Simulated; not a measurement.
# AlPH4S at 2 levels of theory: results, times and hardware

AlPH4S (SMILES [AlH2-]1[PH][SH+]1) has 7 atoms, and is taken here as neutral and with spin multiplicity 1. A run at the r²SCAN-D4/def2-SVP level (74 basis functions) took 3.3 s, on 1 thread of an Intel Xeon at 2.5 GHz (Skylake/Cascade Lake). Every run below took under ten seconds.

Neighbour distances include: P–S 2.21 Å, Al–S 2.44 Å, Al–P 2.36 Å, S–H 1.33 Å. Single points, run with an electronic-structure code. Hardware for each run: 1 thread of an Intel Xeon at 2.5 GHz (Skylake/Cascade Lake).

| Method | Basis | Energy (hartree) | Wall time | Notes |
| --- | --- | --- | --- | --- |
| r²SCAN-D4 | def2-SVP (74 functions) | −983.99696 | 3.3 s | no search from other starts |
| HF | STO-3G (31 functions) | −971.42923 | 0.43 s |  |

No cost ratio is given, since the runs differ in settings.

The r²SCAN-D4/def2-SVP run was launched with `dft run input.yaml --threads 1 --pin off --max-ram 2610MiB --events-out events.jsonl --progress --plain --runs-dir runs`.

Each time is the wall time of a single run on a host shared with other jobs, which makes it rough. The program was a development build of December 2026, and later builds may differ in speed. Unless noted, its times include a search for a lower state from other starts. The results hold for the settings shown, and need not be converged.
